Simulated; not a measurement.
# W2N: results and run times by method

The system is a crystal of composition W2N. A run at the r²SCAN level (6 atoms, 10×10×10 k mesh) needed 44 s, on 1 thread of an Intel Xeon Platinum 8259CL (Cascade Lake). Every run below took under five minutes.

Cell: 6 atoms, space group I4_1/amd, edges of 5.006 Å, angles of 129.2°, 129.2° and 74.7°, 12.22 Å³ per atom. Single points with forces and stress, computed with an electronic-structure code. Settings: a 10×10×10 k mesh; no spin polarisation. Each one ran with 1 thread of an Intel Xeon Platinum 8259CL (Cascade Lake).
- PBE (plane waves to 420 eV with PAW; also bands on a path, DOS, Bader charges and populations): 3.9 min; no gap, pressure 0.0 GPa, largest force 0.000 eV/Å
- r²SCAN (plane waves to 500 eV with PAW): 44 s; no gap, pressure −5.2 GPa, largest force 0.171 eV/Å

No cost ratio is given, since the runs differ in settings.

The r²SCAN run was launched with `dft run input.yaml --threads 1 --pin off --max-ram 2560MiB --backend cpu --events-out ev --progress --plain --runs-dir out`.

Times are wall-clock times, each measured once on a shared host, where other jobs can slow it. The program was a development build of December 2026, and later builds may differ in speed. The results hold for the settings shown, and need not be converged.
